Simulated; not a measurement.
# In33P31 at 2 levels of theory: results, times and hardware

The system is a supercell of composition In33P31 with a charge of −2 per cell. A run at the HSE06 level (64 atoms, 1×1×1 shifted k mesh) finished in 27 s, on one NVIDIA GB200 GPU and 8 threads of an Arm Neoverse V2. Every run below took under a minute.

Cell: 64 atoms, edges of 11.756 Å, angles of 90°, 25.39 Å³ per atom. Single point with forces, populations and analysis of states, run with an electronic-structure code. Settings: plane waves to 420 eV with PAW; a 1×1×1 shifted k mesh; no spin polarisation; symmetry off. HSE06 took 27 s on one NVIDIA GB200 GPU and 8 threads of an Arm Neoverse V2. Result: gap 1.58 eV, largest force 0.086 eV/Å.

Starting cell: 64 atoms, edges of 11.756 Å, angles of 90°, 25.39 Å³ per atom. Its atoms' positions may differ from those above. Relaxation of the atoms, computed with an electronic-structure code. Further output: populations. Settings: plane waves to 420 eV with PAW; a 1×1×1 shifted k mesh; no spin polarisation; symmetry off. PBEsol took 4.8 s on one NVIDIA GB200 GPU and 8 threads of an Arm Neoverse V2. Result: gap 0.87 eV.

The HSE06 run was launched with `dft run in.yaml --threads 8 --pin off --max-ram 118750MiB --runs-dir r --events-out ev --progress --plain --backend cuda --devices 0, --max-vram 170GiB`.

Times are wall-clock times, each measured once on a shared host, where other jobs can slow it. Other jobs may have used the GPU too. The program was a development build of December 2026, and later builds may differ in speed. Gaps lie between the cell's highest filled and lowest empty level on the k mesh. The results hold for the settings shown, and need not be converged.
